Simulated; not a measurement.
# How long does CCSD(T) take for C2H6Sb?

C2H6Sb has 9 atoms, and is taken here with a charge of +1 and with spin multiplicity 1. A run at the CCSD(T)/def2-SVP level (84 basis functions) finished in 32 s, on 1 thread of an Arm Neoverse V1. Every run below took under five minutes.

Neighbour distances: C–Sb 2.17 Å, C–C 1.52 Å, Sb–H 1.72 Å, C–H 1.09 Å. Single points, run with an electronic-structure code. Settings: def2-SVP (84 functions); core potential. Each run used 1 thread of an Arm Neoverse V1.

| Method | Energy (hartree) | Correlation energy (hartree) | HOMO–LUMO gap (eV) | Wall time | Notes |
| --- | --- | --- | --- | --- | --- |
| PBE | −319.56260 | – | 1.28 | 7.8 s |  |
| revPBE | −319.71214 | – | 1.34 | 7.2 s |  |
| r²SCAN | −319.71983 | – | 1.63 | 12 s |  |
| HF | −318.12642 | – | 8.91 | 4.5 s |  |
| B3LYP | −319.77034 | – | 2.74 | 8.7 s |  |
| PBE0 | −319.59081 | – | 3.22 | 8.4 s |  |
| ωB97M-V | −319.58586 | – | 7.35 | 84 s |  |
| B2PLYP | −319.30554 | – | – | 13 s | 6 frozen orbitals |
| MP2 | −318.51250 | −0.38608 | – | 5.4 s | 6 frozen orbitals |
| RPA@PBE | −318.77686 | −0.68227 | – | 18 s | 6 frozen orbitals |
| CCSD(T) | −318.57362 | −0.44720 | – | 32 s | 6 frozen orbitals |

On like hardware and at like settings, ωB97M-V took about 6.8 times as long as r²SCAN, and B2PLYP about 1.1 times. No ratio to r²SCAN is drawn for MP2, RPA@PBE or CCSD(T), because of different settings, searches for a lower state or possibly different loads on the hosts. MP2 gives 86 % of the correlation energy of CCSD(T).

The CCSD(T) run was launched with `dft run molecule.yaml --threads 1 --pin off --max-ram 2610MiB --events-out events.jsonl --progress --plain --runs-dir runs`.

Times are wall-clock times, each measured once on a shared host, where other jobs can slow it. The program was a development build of December 2026, and later builds may differ in speed. Unless noted, its times include a search for a lower state from other starts. Results belong to these settings; their convergence is not shown here.
